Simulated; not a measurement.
# What BLYP and CCSD(T) cost for TiBrCl2F

TiBrCl2F (SMILES [F][Ti]([Cl])([Cl])[Br]) has 5 atoms, and is taken here as neutral and with spin multiplicity 1. A run at the CCSD(T)/def2-TZVPP level (227 basis functions) needed 77 s, on 4 threads of an Arm Neoverse V1. Every run below took under five minutes.

Neighbour distances: Ti–Br 2.32 Å, Ti–Cl 2.17 Å, Ti–F 1.73 Å. Single points, run with an electronic-structure code. Each run used 4 threads of an Arm Neoverse V1.

| Method | Basis | Energy (hartree) | Correlation energy (hartree) | HOMO–LUMO gap (eV) | Dipole (D) | Wall time | Notes |
| --- | --- | --- | --- | --- | --- | --- | --- |
| BLYP-D4 | def2-TZVPP (227 functions) | −4444.30307 | – | 3.39 | – | 2.9 s |  |
| revPBE-D4 | def2-TZVPP (227 functions) | −4443.73041 | – | 3.46 | – | 2.4 s |  |
| B97M-V | def2-TZVPP (227 functions) | −4443.28455 | – | 3.85 | – | 11 s |  |
| r²SCAN-D4 | def2-TZVPP (227 functions) | −4444.10082 | – | 3.79 | 0.29 | 7.0 s | also forces |
| BHLYP-D4 | def2-TZVPP (227 functions) | −4444.13743 | – | 7.63 | – | 5.5 s |  |
| HSE06-D4 | def2-TZVPP (227 functions) | −4443.30751 | – | 4.74 | – | 5.5 s |  |
| PBE0-D4 | def2-TZVPP (227 functions) | −4443.33032 | – | 5.51 | – | 4.8 s |  |
| B2PLYP | def2-TZVPP (227 functions) | −4443.37474 | – | – | – | 8.0 s | 25 frozen orbitals |
| MP2 | def2-QZVPP (379 functions) | −4441.44467 | −1.75675 | – | – | 19 s | 25 frozen orbitals |
| RPA@PBE | def2-TZVPP (227 functions) | −4441.52663 | −2.05962 | – | – | 6.0 s | 25 frozen orbitals |
| CCSD(T) | def2-TZVPP (227 functions) | −4441.01997 | −1.42702 | – | – | 77 s | 25 frozen orbitals |

On like hardware and at like settings, B2PLYP/def2-TZVPP took about 2.8 times as long as BLYP-D4/def2-TZVPP, RPA@PBE/def2-TZVPP about 2.1 times and CCSD(T)/def2-TZVPP about 27 times. No ratio to BLYP-D4/def2-TZVPP is drawn for r²SCAN-D4/def2-TZVPP or MP2/def2-QZVPP, since the runs differ in settings.

The CCSD(T)/def2-TZVPP run was launched with `dft run in.yaml --threads 4 --pin off --events-out ev --progress --plain --max-ram 10444MiB`.

Times are wall-clock times, each measured once on a shared host, where other jobs can slow it. The program was a development build of December 2026, and later builds may differ in speed. Unless noted, its times include a search for a lower state from other starts. Results belong to these settings; their convergence is not shown here.
